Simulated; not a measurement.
# How long does r²SCAN take for W2MoS6?

The system is a crystal of composition W2MoS6. A run at the r²SCAN level (9 atoms, 8×8×6 k mesh) needed 98 s, on 4 threads of an Intel Xeon Platinum 8488C (Sapphire Rapids). Every run below took under five minutes.

Cell: 9 atoms, space group C2/m, edges of 5.763, 5.763 and 7.251 Å, angles of 96.4°, 96.4° and 122.4°, 21.96 Å³ per atom. Single points with forces, stress, bands on a path, DOS, Bader charges, populations and fields on a grid, run with an electronic-structure code. Settings: an 8×8×6 k mesh; no spin polarisation. Each one ran with 4 threads of an Intel Xeon Platinum 8488C (Sapphire Rapids).

| Method | Basis | Gap (eV) | Pressure (GPa) | Largest force (eV/Å) | Wall time |
| --- | --- | --- | --- | --- | --- |
| PBE | PAW, 420 eV | none | 0.0 | 0.010 | 62 s |
| r²SCAN | PAW, 500 eV | 0.14 | −1.5 | 0.383 | 98 s |

No cost ratio is given, since the runs differ in settings.

Starting cell: 9 atoms, space group C2/m, edges of 5.855, 5.855 and 8.709 Å, angles of 93.7°, 93.7° and 32.2°, 17.62 Å³ per atom. Relaxation of cell and atoms, computed with an electronic-structure code. Settings: plane waves to 500 eV with PAW; an 8×8×4 k mesh; no spin polarisation. r²SCAN+rVV10 took 2.3 min on 4 threads of an Arm Neoverse V2. Result: relaxed volume 18.23 Å³/atom, no gap.

The r²SCAN run was launched with `dft run input.yaml --threads 4 --pin off --max-ram 8192MiB --backend cpu --events-out ev --progress --plain --runs-dir out`.

Each time is the wall time of a single run on a shared host, where other jobs can slow it. The program was a development build of December 2026, and later builds may differ in speed. Gaps are read on the k mesh, which can miss the band edges. Results belong to these settings; their convergence is not shown here.
